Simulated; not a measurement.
# What PBE0 and CCSD(T) cost for Ga2SiH3F

Ga2SiH3F has 7 atoms, and is taken here as neutral and with spin multiplicity 1. A run at the CCSD(T)/def2-SVP level (111 basis functions) finished in 16 s, on 2 threads of an AMD EPYC 7R43 (Zen 3). Every run below took under a minute.

Neighbour distances: Ga–Si 2.70 Å, Ga–F 1.94 to 2.11 Å, Si–H 1.51 to 1.54 Å. Single points, run with an electronic-structure code. Hardware for each run: 2 threads of an AMD EPYC 7R43 (Zen 3).

| Method | Basis | Energy (hartree) | Correlation energy (hartree) | HOMO–LUMO gap (eV) | Dipole (D) | Wall time | Notes |
| --- | --- | --- | --- | --- | --- | --- | --- |
| PBE0 | def2-TZVPD (218 functions) | −4240.21611 | – | 3.71 | 1.10 | 12 s | also forces |
| MP2 | def2-TZVPP (211 functions) | −4237.50253 | −0.79916 | – | – | 13 s | 24 frozen orbitals |
| CCSD(T) | def2-SVP (111 functions) | −4236.70800 | −0.72892 | – | – | 16 s | 24 frozen orbitals |

No ratio to PBE0/def2-TZVPD is drawn for MP2/def2-TZVPP or CCSD(T)/def2-SVP, since the runs differ in settings.

The CCSD(T)/def2-SVP run was launched with `dft run input.yaml --threads 2 --pin off --max-ram 4350MiB --events-out events.jsonl --progress --plain --runs-dir runs`.

Times are wall-clock times, each measured once on a host shared with other jobs, which makes it rough. The times of the program are those of a development build of December 2026. Unless noted, its times include a search for a lower state from other starts. The results hold for the settings shown, and need not be converged.
